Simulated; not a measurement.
# Timings for Si2H2TeF: PBE0, CCSD(T) and more

Si2H2TeF has 6 atoms, and is taken here with a charge of +1 and with spin multiplicity 1. A run at the CCSD(T)/def2-SVP level (86 basis functions) took 5.1 s, on 1 thread of an Intel Xeon 6975P-C (Granite Rapids). Every run below took under ten seconds.

Neighbour distances: Si–Te 2.49 to 2.50 Å, Si–F 1.75 to 1.97 Å, Si–H 1.48 Å. Single points, computed with an electronic-structure code. Settings: core potential. Each run used 1 thread of an Intel Xeon 6975P-C (Granite Rapids).

| Method | Basis | Energy (hartree) | Correlation energy (hartree) | HOMO–LUMO gap (eV) | Wall time | Notes |
| --- | --- | --- | --- | --- | --- | --- |
| PBE0 | def2-TZVPD (203 functions) | −947.57499 | – | 4.38 | 7.5 s | also forces |
| MP2 | def2-TZVPP (193 functions) | −946.25027 | −0.91085 | – | 5.1 s | 15 frozen orbitals |
| CCSD(T) | def2-SVP (86 functions) | −945.50983 | −0.51663 | – | 5.1 s | 15 frozen orbitals |

No ratio to PBE0/def2-TZVPD is drawn for MP2/def2-TZVPP or CCSD(T)/def2-SVP, since the runs differ in settings.

The CCSD(T)/def2-SVP run was launched with `dft run input.yaml --threads 1 --pin off --max-ram 2610MiB --events-out events.jsonl --progress --plain --runs-dir runs`.

Each time is the wall time of a single run on a host shared with other jobs, which makes it rough. The times of the program are those of a development build of December 2026. Unless noted, its times include a search for a lower state from other starts. The results hold for the settings shown, and need not be converged.
